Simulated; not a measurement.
# Rb3Pd: results and run times by method

The system is a crystal of composition Rb3Pd. A relaxation of cell and atoms at the r²SCAN level (16 atoms, 6×6×6 k mesh) finished in 14 min, on 1 thread of a virtual AMD Turin (Zen 5).

Starting cell: 16 atoms, space group Im-3, edges of 10.376 Å, angles of 109.5°, 53.74 Å³ per atom. Relaxations of cell and atoms, computed with an electronic-structure code. Settings: a 6×6×6 k mesh; no spin polarisation.
- PBE (plane waves to 420 eV with PAW): 3.3 min on 1 thread of an Intel Xeon 6975P-C (Granite Rapids); relaxed volume 53.73 Å³/atom, no gap
- r²SCAN (plane waves to 500 eV with PAW): 14 min on 1 thread of a virtual AMD Turin (Zen 5); relaxed volume 51.17 Å³/atom, no gap

No ratio is drawn from the two times, since the runs differ in hardware and settings.

The r²SCAN run was launched with `dft run input.yaml --threads 1 --pin off --max-ram 3072MiB --backend cpu --events-out ev --progress --plain --runs-dir out`.

Times are wall-clock times, each measured once on a host shared with other jobs, which makes it rough. The program was a development build of December 2026, and later builds may differ in speed. Results belong to these settings; their convergence is not shown here.
